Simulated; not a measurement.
# TiGeSi: results and run times by method

The system is a crystal of composition TiGeSi. A relaxation of cell and atoms at the r²SCAN level (12 atoms, 8×6×6 k mesh) took 13 min, on 2 threads of an Intel Xeon at 2.5 GHz (Skylake/Cascade Lake).

Starting cell: 12 atoms, space group P2/c, edges of 4.907, 6.032 and 6.032 Å, angles of 91.4°, 90° and 90°, 14.87 Å³ per atom. Relaxation of cell and atoms, run with an electronic-structure code. Settings: plane waves to 500 eV with PAW; an 8×6×6 k mesh; no spin polarisation. r²SCAN took 13 min on 2 threads of an Intel Xeon at 2.5 GHz (Skylake/Cascade Lake). Result: relaxed volume 14.89 Å³/atom, no gap.

Starting cell: 12 atoms, space group P1, edges of 4.877, 6.000 and 6.000 Å, angles of 91.8°, 90° and 90°, 14.62 Å³ per atom. Relaxation of cell and atoms, run with an electronic-structure code. Settings: plane waves to 420 eV with PAW; an 8×6×6 k mesh; no spin polarisation. PBEsol took 4.0 min on 2 threads of an Intel Xeon 6975P-C (Granite Rapids). Result: relaxed volume 14.63 Å³/atom, no gap.

The r²SCAN run was launched with `dft run input.yaml --threads 2 --pin off --max-ram 5120MiB --backend cpu --events-out ev --progress --plain --runs-dir out`.

Each time is the wall time of a single run on a host shared with other jobs, which makes it rough. The times of the program are those of a development build of December 2026. Results belong to these settings; their convergence is not shown here.
